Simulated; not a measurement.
# BNH3TeF at 11 levels of theory: results, times and hardware

BNH3TeF (SMILES NB(F)[TeH]) has 7 atoms, and is taken here as neutral and with spin multiplicity 1. A run at the CCSD(T)/def2-TZVPP level (185 basis functions) needed 1.7 min, on 2 threads of an Arm Neoverse V2. Every run below took under five minutes.

Neighbour distances include: B–Te 2.18 Å, B–F 1.34 Å, B–N 1.39 Å, Te–H 1.66 Å. Single points, run with an electronic-structure code. Settings: core potential. Each one ran with 2 threads of an Arm Neoverse V2.

| Method | Basis | Energy (hartree) | Correlation energy (hartree) | HOMO–LUMO gap (eV) | Dipole (D) | Wall time | Notes |
| --- | --- | --- | --- | --- | --- | --- | --- |
| BLYP-D4 | def2-TZVPP (185 functions) | −449.39188 | – | 4.10 | – | 1.9 s |  |
| revPBE-D4 | def2-TZVPP (185 functions) | −449.46964 | – | 4.22 | – | 1.9 s |  |
| B97M-V | def2-TZVPP (185 functions) | −449.42680 | – | 4.59 | – | 8.0 s |  |
| r²SCAN-D4 | def2-TZVPP (185 functions) | −449.49004 | – | 4.70 | 2.67 | 4.4 s | also forces |
| HSE06-D4 | def2-TZVPP (185 functions) | −449.28188 | – | 5.30 | – | 2.9 s |  |
| PBE0-D4 | def2-TZVPP (185 functions) | −449.29249 | – | 6.07 | – | 2.7 s |  |
| r²SCAN0-D4 | def2-TZVPP (185 functions) | −449.44089 | – | 6.38 | – | 4.6 s |  |
| B2PLYP | def2-TZVPP (185 functions) | −449.17525 | – | – | – | 5.5 s | 7 frozen orbitals |
| MP2 | def2-QZVPP (343 functions) | −448.76256 | −1.23013 | – | – | 14 s | 7 frozen orbitals |
| RPA@PBE | def2-TZVPP (185 functions) | −448.94365 | −1.46769 | – | – | 5.5 s | 7 frozen orbitals |
| CCSD(T) | def2-TZVPP (185 functions) | −448.56945 | −1.04702 | – | – | 1.7 min | 7 frozen orbitals |

On like hardware and at like settings, B2PLYP/def2-TZVPP took about 3.0 times as long as BLYP-D4/def2-TZVPP, RPA@PBE/def2-TZVPP about 3.0 times and CCSD(T)/def2-TZVPP about 55 times. No ratio to BLYP-D4/def2-TZVPP is drawn for r²SCAN-D4/def2-TZVPP or MP2/def2-QZVPP, since the runs differ in settings.

The CCSD(T)/def2-TZVPP run was launched with `dft run in.yaml --threads 2 --pin off --events-out ev --progress --plain --max-ram 4352MiB`.

Each time is the wall time of a single run on a shared host, where other jobs can slow it. The times of the program are those of a development build of December 2026. Unless noted, its times include a search for a lower state from other starts. The results hold for the settings shown, and need not be converged.
